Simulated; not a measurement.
# C6H6N2Si at 3 levels of theory: results, times and hardware

C6H6N2Si (SMILES C#Cc1ccnc([SiH3])n1) has 15 atoms, and is taken here as neutral and with spin multiplicity 1. A run at the CCSD(T)/def2-SVP level (160 basis functions) finished in 1.7 min, on 2 threads of an Arm Neoverse V1.

Neighbour distances include: Si–C 1.90 Å, C–N 1.33 to 1.34 Å, C–C 1.21 to 1.43 Å, Si–H 1.49 Å. Single points, computed with an electronic-structure code. Each one ran with 2 threads of an Arm Neoverse V1.
- MP2 (def2-TZVPP, 374 functions; 13 frozen orbitals): 27 s; energy −630.01253 hartree, correlation energy −1.42696 hartree
- CCSD(T) (def2-SVP, 160 functions; 13 frozen orbitals): 1.7 min; energy −629.37945 hartree, correlation energy −1.27618 hartree

No ratio is drawn from the two times, since the runs differ in settings.

Another geometry was used too. Neighbour distances include: Si–C 1.90 Å, C–N 1.32 to 1.33 Å, C–C 1.20 to 1.42 Å, Si–H 1.46 Å. Single point, run with an electronic-structure code. Settings: def2-SVP (160 functions); no search from other starts. r²SCAN-D4 took 3.9 s on 2 threads of an Arm Neoverse V1. Result: energy −630.58577 hartree, HOMO–LUMO gap 3.50 eV.

The CCSD(T)/def2-SVP run was launched with `dft run input.yaml --threads 2 --pin off --max-ram 5220MiB --events-out events.jsonl --progress --plain --runs-dir runs`.

Each time is the wall time of a single run on a shared host, where other jobs can slow it. The program was a development build of December 2026, and later builds may differ in speed. Unless noted, its times include a search for a lower state from other starts. The results hold for the settings shown, and need not be converged.
